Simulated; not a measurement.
# Ga15GeN16: results and run times by method

The system is a supercell of composition Ga15GeN16 with a charge of +1 per cell. A run at the HSE06 level (32 atoms, 1×1×1 shifted k mesh) finished in 40 s, on 8 threads of an Arm Neoverse V2, building on an earlier run. Every run below took under a minute.

Cell: 32 atoms, edges of 6.437, 6.437 and 10.487 Å, angles of 90°, 90° and 120°, 11.76 Å³ per atom. Single points with forces, computed with an electronic-structure code. Settings: a 1×1×1 shifted k mesh; no spin polarisation. Each one ran with 8 threads of an Arm Neoverse V2.
- PBE (plane waves to 550 eV with PAW (an earlier set)): 4.8 s; gap 4.33 eV, largest force 0.014 eV/Å
- r²SCAN (plane waves to 500 eV with PAW (an earlier set)): 6.3 s; gap 4.82 eV, largest force 0.111 eV/Å
- HSE06 (plane waves to 420 eV with PAW (an earlier set); started from an earlier run; also populations and analysis of states): 40 s; gap 5.81 eV, largest force 0.194 eV/Å

No ratio to PBE is drawn for r²SCAN or HSE06, since the runs differ in settings. At one k point in this cell, the results of HSE06 may be off.

The HSE06 run was launched with `dft run input.yaml --threads 8 --pin off --max-ram 19783MiB --backend cpu --events-out ev --progress --plain --runs-dir out`.

Times are wall-clock times, each measured once on a host shared with other jobs, which makes it rough. The times of the program are those of a development build of December 2026. Gaps lie between the cell's highest filled and lowest empty level on the k mesh. The 1×1×1 mesh is coarse, and a denser one would cost more. Results belong to these settings; their convergence is not shown here.
